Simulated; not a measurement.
# CH6NNbO3 at 11 levels of theory: results, times and hardware

CH6NNbO3 (SMILES C[N]=[Nb]([OH])([OH])[OH]) has 12 atoms, and is taken here as neutral and with spin multiplicity 1. A run at the CCSD(T)/def2-SVP level (131 basis functions) needed 8.0 s, on 4 threads of an Intel Xeon 6975P-C (Granite Rapids). Every run below took under ten seconds.

Neighbour distances include: Nb–O 1.91 Å, Nb–N 1.75 Å, C–N 1.42 Å, O–H 0.96 Å. Single points, computed with an electronic-structure code. Settings: core potential. Each run used 4 threads of an Intel Xeon 6975P-C (Granite Rapids).

| Method | Basis | Energy (hartree) | Correlation energy (hartree) | HOMO–LUMO gap (eV) | Dipole (D) | Wall time | Notes |
| --- | --- | --- | --- | --- | --- | --- | --- |
| LDA | def2-TZVPP (295 functions) | −376.93901 | – | 5.10 | – | 1.1 s |  |
| BLYP-D4 | def2-TZVPP (295 functions) | −379.40985 | – | 5.07 | – | 1.8 s |  |
| B97M-V | def2-TZVPP (295 functions) | −379.40029 | – | 5.58 | – | 5.5 s |  |
| r²SCAN-D4 | def2-TZVPP (295 functions) | −379.34823 | – | 5.53 | 3.03 | 3.1 s | also forces |
| BHLYP-D4 | def2-TZVPP (295 functions) | −379.18722 | – | 8.88 | – | 2.5 s |  |
| HSE06-D4 | def2-TZVPP (295 functions) | −379.09273 | – | 6.46 | – | 2.6 s |  |
| PBE0-D4 | def2-TZVPP (295 functions) | −379.10904 | – | 7.20 | – | 2.4 s |  |
| B2PLYP | def2-TZVPP (295 functions) | −379.17059 | – | – | – | 4.9 s | 5 frozen orbitals |
| MP2 | def2-TZVPP (295 functions) | −378.67840 | −1.59195 | – | – | 3.3 s | 5 frozen orbitals |
| RPA@PBE | def2-TZVPP (295 functions) | −379.36502 | −2.37383 | – | – | 6.5 s | 5 frozen orbitals |
| CCSD(T) | def2-SVP (131 functions) | −377.93881 | −1.26848 | – | – | 8.0 s | 5 frozen orbitals |

On like hardware and at like settings, B2PLYP/def2-TZVPP took about 4.4 times as long as LDA/def2-TZVPP, MP2/def2-TZVPP about 3.0 times and RPA@PBE/def2-TZVPP about 5.9 times. No ratio to LDA/def2-TZVPP is drawn for r²SCAN-D4/def2-TZVPP or CCSD(T)/def2-SVP, since the runs differ in settings.

The CCSD(T)/def2-SVP run was launched with `dft run in.yaml --threads 4 --pin off --events-out ev --progress --plain --max-ram 11315MiB`.

Times are wall-clock times, each measured once on a host shared with other jobs, which makes it rough. The program was a development build of December 2026, and later builds may differ in speed. Unless noted, its times include a search for a lower state from other starts. Results belong to these settings; their convergence is not shown here.
